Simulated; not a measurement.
# The cost of calculations on Ba8Sn8HO23

The system is a supercell of composition Ba8Sn8HO23 with a charge of −1 per cell. A run at the r²SCANh level (40 atoms, 1×1×1 shifted k mesh) took 67 s, on 8 threads of an Arm Neoverse V2. Every run below took under five minutes.

Cell: 40 atoms, edges of 8.352 Å, angles of 90°, 14.57 Å³ per atom. Single points with forces, run with an electronic-structure code. Settings: a 1×1×1 shifted k mesh; no spin polarisation. Each run used 8 threads of an Arm Neoverse V2.

| Method | Basis | Gap (eV) | Largest force (eV/Å) | Wall time | Notes |
| --- | --- | --- | --- | --- | --- |
| PBE | PAW (an earlier set), 420 eV | 0.96 | 0.016 | 1.8 s | started from an earlier run; also populations and analysis of states |
| r²SCANh | PAW (an earlier set), 500 eV | 1.37 | 0.301 | 67 s |  |

No cost ratio is given, since the runs differ in settings. At one k point in this cell, the results of r²SCANh may be off.

The r²SCANh run was launched with `dft run input.yaml --threads 8 --pin off --max-ram 18841MiB --backend cpu --events-out ev --progress --plain --runs-dir out`.

Each time is the wall time of a single run on a host shared with other jobs, which makes it rough. The program was a development build of December 2026, and later builds may differ in speed. Gaps lie between the cell's highest filled and lowest empty level on the k mesh. The 1×1×1 mesh is coarse, and a denser one would cost more. Results belong to these settings; their convergence is not shown here.
